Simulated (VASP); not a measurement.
# B5As5: results and run times by method

The system is a slab of composition B5As5. A run at the r²SCAN level (10 atoms, 8×6×1 k mesh) needed 22 min in VASP, with 1 MPI rank on an Intel Xeon Platinum 8488C (Sapphire Rapids).

Starting cell: 10 atoms, edges of 3.400, 3.400 and 25.820 Å, angles of 90°. Relaxation of the atoms, run with VASP 6.6.1. Settings: plane waves to 520 eV with PAW (As, B); an 8×8×1 k mesh; no spin polarisation. PBE took 46 min with 1 MPI rank on a virtual AMD Turin. Result: no gap.

A busy host probably lengthened the run of PBE.

Another structure of this composition: 10 atoms, edges of 3.383, 4.784 and 23.765 Å, angles of 90°. Single point with forces and stress, computed with VASP 6.6.1. Settings: plane waves to 520 eV with PAW (As, B); an 8×6×1 k mesh; no spin polarisation. r²SCAN took 22 min with 1 MPI rank on an Intel Xeon Platinum 8488C (Sapphire Rapids). Result: gap 0.23 eV, largest force 3.040 eV/Å.

The forces show that the atoms are well away from equilibrium. The time of r²SCAN includes a first step with PBE, which took 4.8 min. A busy host probably lengthened the run of r²SCAN.

Each step of the r²SCAN run was launched with `mpirun -np 1 vasp_std > vasp.out`.

Each time is the wall time of a single run on a host shared with other jobs, which makes it rough. Gaps lie between the cell's highest filled and lowest empty level on the k mesh. Results belong to these settings; their convergence is not shown here.
